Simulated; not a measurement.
# C8H6O at 2 levels of theory: results, times and hardware

C8H6O (SMILES C#CC1=CC(C=O)C=C1) has 15 atoms, and is taken here as neutral and with spin multiplicity 1. A run at the r²SCAN-D4/def2-SVP level (156 basis functions) finished in 4.8 s, on 2 threads of an Arm Neoverse V1.

Neighbour distances: C–O 1.19 Å, C–C 1.20 to 1.51 Å, C–H 1.05 to 1.11 Å. Single points, computed with an electronic-structure code. Each run used 2 threads of an Arm Neoverse V1.

| Method | Basis | Energy (hartree) | HOMO–LUMO gap (eV) | Wall time | Notes |
| --- | --- | --- | --- | --- | --- |
| r²SCAN-D4 | def2-SVP (156 functions) | −383.05795 | 3.49 | 4.8 s | no search from other starts |
| HF | STO-3G (51 functions) | −376.40009 | – | 0.40 s |  |

No ratio is drawn from the two times, since the runs differ in settings.

The r²SCAN-D4/def2-SVP run was launched with `dft run input.yaml --threads 2 --pin off --max-ram 5220MiB --events-out events.jsonl --progress --plain --runs-dir runs`.

Each time is the wall time of a single run on a shared host, where other jobs can slow it. The program was a development build of December 2026, and later builds may differ in speed. Unless noted, its times include a search for a lower state from other starts. The results hold for the settings shown, and need not be converged.
